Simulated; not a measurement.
# The cost of calculations on CH9AsOSi

CH9AsOSi has 13 atoms, and is taken here as neutral and with spin multiplicity 1. A run at the CCSD(T)/def2-TZVPP level (278 basis functions) took 3.0 min, on 8 threads of an Arm Neoverse V2. Every run below took under five minutes.

Neighbour distances include: Si–O 1.64 Å, C–O 1.41 Å, As–H 1.52 Å, Si–H 1.48 to 1.49 Å. No bond of normal length joins CH6OSi and AsH3, which come within 2.82 Å. The geometry need not be a minimum. Single points, computed with an electronic-structure code. Each run used 8 threads of an Arm Neoverse V2.

| Method | Basis | Energy (hartree) | Correlation energy (hartree) | HOMO–LUMO gap (eV) | Wall time | Notes |
| --- | --- | --- | --- | --- | --- | --- |
| LDA | def2-TZVPP (278 functions) | −2638.73178 | – | – | 0.86 s |  |
| PBE-D4 | def2-TZVPP (278 functions) | −2643.53471 | – | – | 1.3 s |  |
| B97M-V | def2-TZVPP (278 functions) | −2643.66139 | – | – | 6.0 s |  |
| r²SCAN-D4 | def2-TZVPP (278 functions) | −2644.06789 | – | – | 2.9 s |  |
| HF | STO-3G (46 functions) | −2611.35209 | – | – | 0.10 s |  |
| B3LYP-D4 | def2-TZVPP (278 functions) | −2644.26227 | – | – | 1.9 s |  |
| PBE0-D4 | def2-TZVPP (278 functions) | −2643.64224 | – | 7.91 | 2.1 s |  |
| ωB97M-V | def2-TZVPP (278 functions) | −2643.95162 | – | – | 6.0 s |  |
| PBE-QIDH | def2-TZVPP (278 functions) | −2643.21573 | – | – | 3.9 s | 16 frozen orbitals |
| MP2 | def2-QZVPP (543 functions) | −2642.39183 | −1.15884 | – | 23 s | 16 frozen orbitals |
| RPA@PBE | def2-TZVPP (278 functions) | −2642.52325 | −1.41624 | – | 3.6 s | 16 frozen orbitals |
| CCSD(T) | def2-TZVPP (278 functions) | −2642.09109 | −0.91899 | – | 3.0 min | 16 frozen orbitals |

On like hardware and at like settings, PBE-QIDH/def2-TZVPP took about 3.0 times as long as PBE-D4/def2-TZVPP, RPA@PBE/def2-TZVPP about 2.8 times and CCSD(T)/def2-TZVPP about 140 times. No ratio to PBE-D4/def2-TZVPP is drawn for MP2/def2-QZVPP, since the runs differ in settings.

The CCSD(T)/def2-TZVPP run was launched with `dft run in.yaml --threads 8 --pin off --events-out ev --progress --plain --max-ram 19148MiB`.

Times are wall-clock times, each measured once on a host shared with other jobs, which makes it rough. The times of the program are those of a development build of December 2026. Unless noted, its times include a search for a lower state from other starts. Results belong to these settings; their convergence is not shown here.
